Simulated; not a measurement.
# C3H3BBrNO at 3 levels of theory: results, times and hardware

C3H3BBrNO (SMILES Bc1ocnc1Br) has 10 atoms, and is taken here as neutral and with spin multiplicity 1. A run at the CCSD(T)/def2-SVP level (131 basis functions) needed 15 s, on 2 threads of an Intel Xeon 6975P-C (Granite Rapids). Every run below took under a minute.

Neighbour distances include: C–Br 1.86 Å, C–O 1.33 to 1.40 Å, C–N 1.31 to 1.36 Å, C–C 1.39 Å. Single points, run with an electronic-structure code. Each run used 2 threads of an Intel Xeon 6975P-C (Granite Rapids).

| Method | Basis | Energy (hartree) | Correlation energy (hartree) | Wall time | Notes |
| --- | --- | --- | --- | --- | --- |
| MP2 | def2-TZVPP (276 functions) | −2843.09125 | −1.26557 | 9.6 s | 15 frozen orbitals |
| CCSD(T) | def2-SVP (131 functions) | −2842.30180 | −1.10314 | 15 s | 15 frozen orbitals |

No ratio is drawn from the two times, since the runs differ in settings.

Another geometry was used too. Neighbour distances include: C–Br 1.85 Å, C–O 1.32 to 1.37 Å, C–N 1.30 to 1.35 Å, C–C 1.39 Å. Single point, computed with an electronic-structure code. Settings: def2-SVP (131 functions); no search from other starts. r²SCAN-D4 took 1.6 s on 2 threads of an Intel Xeon 6975P-C (Granite Rapids). Result: energy −2844.39895 hartree, HOMO–LUMO gap 3.68 eV.

The CCSD(T)/def2-SVP run was launched with `dft run input.yaml --threads 2 --pin off --max-ram 5220MiB --events-out events.jsonl --progress --plain --runs-dir runs`.

Each time is the wall time of a single run on a host shared with other jobs, which makes it rough. The times of the program are those of a development build of December 2026. Unless noted, its times include a search for a lower state from other starts. Results belong to these settings; their convergence is not shown here.
